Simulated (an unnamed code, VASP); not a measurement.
# CdZn3Te3Se: results and run times by method

The system is an interface cell of composition CdZn3Te3Se.

Cell: 8 atoms, edges of 4.299, 4.299 and 12.110 Å, angles of 90°. Single points with forces, populations and analysis of states, computed with the unnamed code. Settings: a 4×4×1 k mesh; no spin polarisation. Hardware for each run: one NVIDIA GB300 GPU and 8 threads of an Arm Neoverse V2.
- r²SCAN (plane waves to 500 eV with PAW): gap 1.43 eV, largest force 0.052 eV/Å
- HSE06 (plane waves to 420 eV with PAW): gap 1.88 eV, largest force 0.039 eV/Å

The cell is the same as above. Single points with forces and stress, run with VASP 6.6.1. Settings: no spin polarisation.
- PBEsol (plane waves to 400 eV with PAW (Cd, Se, Te, Zn); 6×6×2 mesh; also fields on a grid): 2.4 min with 1 MPI rank on an AMD EPYC (Zen 5); gap 0.82 eV, largest force 0.020 eV/Å
- r²SCAN (plane waves to 440 eV with PAW (Cd, Se, Te, Zn); 4×4×1 mesh): 3.5 min with 1 MPI rank on an AMD EPYC (Zen 5); gap 1.43 eV, largest force 0.061 eV/Å
- HSE06 (plane waves to 400 eV with PAW (Cd, Se, Te, Zn); 4×4×1 mesh; also fields on a grid): 33 min with 4 MPI ranks on an AMD EPYC 7R13 (Zen 3); gap 1.80 eV, largest force 0.022 eV/Å

No ratio to PBEsol is drawn for r²SCAN or HSE06, since the runs differ in hardware or settings. The times of r²SCAN and HSE06 include a first step with PBE, which took 49 s and 29 s. A busy host probably lengthened the run of HSE06.

Each step of the HSE06 (VASP) run was launched with `mpirun -np 4 vasp_std > vasp.out`.

Times are wall-clock times, each measured once on a host shared with other jobs, which makes it rough. The unnamed code was a development build of December 2026. Gaps lie between the cell's highest filled and lowest empty level on the k mesh. The results hold for the settings shown, and need not be converged.
